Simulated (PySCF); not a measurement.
# C6H7F: results and run times by method

C6H7F (SMILES FC12CC3C(C1)C32) has 14 atoms, and is taken here as neutral and with spin multiplicity 1. A TDDFT calculation at the PBE0/def2-SVPD level (199 basis functions) took 22 s in PySCF, on 1 thread of an Arm Neoverse V2. Every run below took under a minute.

Neighbour distances: C–F 1.36 Å, C–C 1.50 to 1.55 Å, C–H 1.07 to 1.09 Å. TDDFT calculations with polarisability, computed with PySCF 2.14.0 (with in-house routines). Settings: def2-SVPD (199 functions); density fitting.
- revPBE (1 singlet and 5 triplets): 15 s on 1 thread of an AMD EPYC 9R45 (Zen 5); lowest singlet excitation 6.41 eV, HOMO–LUMO gap 6.39 eV
- PBE0 (6 singlets and 2 triplets): 22 s on 1 thread of an Arm Neoverse V2; lowest singlet excitation 7.22 eV, HOMO–LUMO gap 8.43 eV

No cost ratio is given, since the runs differ in hardware and settings.

Times are wall-clock times, each measured once on a shared host, where other jobs can slow it. The results hold for the settings shown, and need not be converged.
